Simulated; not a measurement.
# What r²SCAN and B3LYP cost for C5H16N2Si

C5H16N2Si has 24 atoms, and is taken here as neutral and with spin multiplicity 1. A geometry optimisation at the B3LYP-D4/STO-3G level (60 basis functions) took 2.5 min, on 1 thread of an AMD EPYC (Zen 3). Every run below took under five minutes.

Neighbour distances at the start include: Si–N 1.82 Å, Si–C 1.87 Å, C–N 1.47 Å, Si–H 1.46 Å. Geometry optimisations, computed with an electronic-structure code. Settings: STO-3G (60 functions).

| Method | Energy (hartree) | Dipole (D) | Wall time | Hardware |
| --- | --- | --- | --- | --- |
| r²SCAN-D4 | −591.87299 | 1.17 | 4.5 min | 1 thread, Intel Xeon at 2.5 GHz (Skylake/Cascade Lake) |
| B3LYP-D4 | −592.08669 | 1.02 | 2.5 min | 1 thread, AMD EPYC (Zen 3) |

No cost ratio is given, since the runs differ in hardware.

The B3LYP-D4 run was launched with `dft run input.yaml --threads 1 --pin off --max-ram 2048MiB --backend cpu --events-out ev --progress --plain --runs-dir out`.

Times are wall-clock times, each measured once on a shared host, where other jobs can slow it. The program was a development build of December 2026, and later builds may differ in speed. Unless noted, its times include a search for a lower state from other starts. The results hold for the settings shown, and need not be converged.
